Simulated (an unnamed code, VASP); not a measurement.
B at 3 levels of theory: results, times and hardware

The system is a crystal of composition B. A run at the HSE06 level (12 atoms, 6×6×6 k mesh) took 90 s in the unnamed code, on 2 threads of an Intel Xeon at 2.6 GHz.

Cell: 12 atoms, space group R-3m, edges of 5.029 Å, angles of 58°, 7.15 Å³ per atom. Single points with forces and populations, computed with the unnamed code. Settings: no spin polarisation.

Method  Basis        k mesh  Gap (eV)  Largest force (eV/Å)  Wall time  Hardware                                       Notes
PBE     PAW, 420 eV  6×6×6   1.43      0.048                 5.4 s      2 threads, Intel Xeon at 2.6 GHz
r²SCAN  PAW, 500 eV  8×8×8   1.51      0.158                 3.9 s      1 × NVIDIA GB300 + 8 threads, Arm Neoverse V2  also bands on a path
HSE06   PAW, 420 eV  6×6×6   1.94      0.169                 90 s       2 threads, Intel Xeon at 2.6 GHz
HSE06   PAW, 420 eV  8×8×8   1.94      0.169                 12 min     1 × NVIDIA GB300 + 8 threads, Arm Neoverse V2  also bands on a path

With matching settings and hardware, HSE06 (CPU) took about 17 times as long as PBE. No ratio to PBE is drawn for r²SCAN or HSE06 (GPU), since the runs differ in hardware and settings. From PBE to HSE06 (CPU) the gap goes from 1.43 to 1.94 eV.

Starting cell: 12 atoms, space group R-3m, edges of 5.057 Å, angles of 58.1°, 7.28 Å³ per atom. Relaxations of cell and atoms, run with VASP 6.6.1. Settings: plane waves to 600 eV with PAW (B); no spin polarisation.

Method  k mesh  Relaxed volume (Å³/atom)  Gap (eV)
PBE     7×7×7   7.24                      1.46
r²SCAN  8×8×8   7.23                      1.63

The HSE06 (CPU) run was launched with:
    dft run in.yaml --threads 2 --pin off --max-ram 4750MiB --runs-dir r --events-out ev --progress --plain

Each time is the wall time of a single run on a host shared with other jobs, which makes it rough. Other jobs may have used the GPU too. The times of the unnamed code are those of a development build of December 2026. Gaps are read on the k mesh, which can miss the band edges. The results hold for the settings shown, and need not be converged.
